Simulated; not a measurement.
# The cost of calculations on CH2BLiZn

CH2BLiZn (SMILES [ZnH][B]1[Li-][CH+]1) has 6 atoms, and is taken here as neutral and with spin multiplicity 1. A run at the CCSD(T)/def2-TZVP level (136 basis functions) finished in 33 s, on 2 threads of an Arm Neoverse V1. Every run below took under a minute.

Neighbour distances include: Zn–B 1.96 Å, B–C 1.35 Å, Li–C 1.96 Å, Li–B 2.16 Å. Single points, computed with an electronic-structure code. Each one ran with 2 threads of an Arm Neoverse V1.

| Method | Basis | Energy (hartree) | Wall time | Notes |
| --- | --- | --- | --- | --- |
| r²SCAN-D4 | def2-SVP (78 functions) | −1850.63064 | 1.5 s | no search from other starts |
| HF | STO-3G (35 functions) | −1827.37917 | 0.72 s |  |

No cost ratio is given, since the runs differ in settings.

Another geometry was used too. Neighbour distances include: Zn–B 2.00 Å, B–C 1.33 Å, Li–C 2.02 Å, Li–B 2.18 Å. Single point, run with an electronic-structure code. Settings: def2-TZVP (136 functions). CCSD(T) (7 frozen orbitals) took 33 s on 2 threads of an Arm Neoverse V1. Result: energy −1849.86043 hartree, correlation energy −0.95051 hartree.

The CCSD(T)/def2-TZVP run was launched with `dft run input.yaml --threads 2 --pin off --max-ram 4350MiB --events-out events.jsonl --progress --plain --runs-dir runs`.

Times are wall-clock times, each measured once on a shared host, where other jobs can slow it. The times of the program are those of a development build of December 2026. Unless noted, its times include a search for a lower state from other starts. Results belong to these settings; their convergence is not shown here.
